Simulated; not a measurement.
# What HF and r²SCAN cost for C3H8OSSi

C3H8OSSi (SMILES C[SiH](C=O)CS) has 14 atoms, and is taken here as neutral and with spin multiplicity 1. A run at the r²SCAN-D4/def2-SVP level (132 basis functions) finished in 1.4 s, on 2 threads of an Intel Xeon 6975P-C (Granite Rapids). Every run below took under ten seconds.

Neighbour distances include: C–S 1.83 Å, Si–C 1.90 to 1.93 Å, C–O 1.21 Å, S–H 1.33 Å. Single points, computed with an electronic-structure code. Each one ran with 2 threads of an Intel Xeon 6975P-C (Granite Rapids).

| Method | Basis | Energy (hartree) | HOMO–LUMO gap (eV) | Wall time | Notes |
| --- | --- | --- | --- | --- | --- |
| r²SCAN-D4 | def2-SVP (132 functions) | −881.50452 | 2.93 | 1.4 s | no search from other starts |
| HF | STO-3G (46 functions) | −869.49231 | – | 0.18 s |  |

No cost ratio is given, since the runs differ in settings.

The r²SCAN-D4/def2-SVP run was launched with `dft run input.yaml --threads 2 --pin off --max-ram 5220MiB --events-out events.jsonl --progress --plain --runs-dir runs`.

Times are wall-clock times, each measured once on a host shared with other jobs, which makes it rough. The times of the program are those of a development build of December 2026. Unless noted, its times include a search for a lower state from other starts. The results hold for the settings shown, and need not be converged.
